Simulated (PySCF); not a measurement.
# SmNH3F3 at 2 levels of theory: results, times and hardware

SmNH3F3 has 8 atoms, and is taken here with a charge of −1 and with spin multiplicity 1. A run at the ωB97X level (102 basis functions) needed 7.0 s in PySCF, on 2 threads of an Arm Neoverse V1, building on an earlier run. Every run below took under ten seconds.

Neighbour distances: Sm–F 2.25 Å, Sm–N 2.77 Å, N–H 1.02 Å. Single points with forces, computed with PySCF 2.14.0. Settings: Sm lcecp-0-SVP with ECP52, F def2-SVP, N def2-SVP, H def2-SVP (102 functions); density fitting; 6 f electrons in the core, outside the multiplicity; started from an earlier run. Each run used 2 threads of an Arm Neoverse V1.
- BLYP: 5.9 s; energy −384.83562 hartree, HOMO–LUMO gap 3.38 eV
- ωB97X: 7.0 s; energy −384.84097 hartree, HOMO–LUMO gap 9.74 eV

No ratio is drawn from the two times, because of a start from an earlier run.

The ωB97X run was launched with `OMP_NUM_THREADS=2 python run.py`.

Each time is the wall time of a single run on a host shared with other jobs, which makes it rough. The results hold for the settings shown, and need not be converged.
